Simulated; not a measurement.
Timings for AlGeN2H2F: r²SCAN, CCSD(T) and more

AlGeN2H2F has 7 atoms, and is taken here as neutral and with spin multiplicity 1. A run at the CCSD(T)/def2-SVP level (102 basis functions) needed 9.3 s, on 2 threads of an Intel Xeon Platinum 8375C (Ice Lake). Every run below took under ten seconds.

Neighbour distances include: Ge–N 1.67 Å, Al–F 1.66 Å, Al–N 1.80 Å, N–N 1.34 Å. Single points, computed with an electronic-structure code. Each run used 2 threads of an Intel Xeon Platinum 8375C (Ice Lake).

Method   Basis                       Energy (hartree)  Correlation energy (hartree)  Wall time  Notes
MP2      def2-TZVPP (211 functions)  −2527.90622       −0.98318                      5.7 s      17 frozen orbitals
CCSD(T)  def2-SVP (102 functions)    −2527.15585       −0.84230                      9.3 s      17 frozen orbitals

No cost ratio is given, since the runs differ in settings.

Another geometry was used too. Neighbour distances include: Ge–N 1.63 Å, Al–F 1.65 Å, Al–N 1.79 Å, N–N 1.38 Å. Single point, computed with an electronic-structure code. Settings: def2-SVP (102 functions); no search from other starts. r²SCAN-D4 took 1.8 s on 2 threads of an Intel Xeon Platinum 8375C (Ice Lake). Result: energy −2529.40171 hartree, HOMO–LUMO gap 3.44 eV.

The CCSD(T)/def2-SVP run was launched with:
    dft run input.yaml --threads 2 --pin off --max-ram 4350MiB --events-out events.jsonl --progress --plain --runs-dir runs

Each time is the wall time of a single run on a host shared with other jobs, which makes it rough. The times of the program are those of a development build of December 2026. Unless noted, its times include a search for a lower state from other starts. Results belong to these settings; their convergence is not shown here.
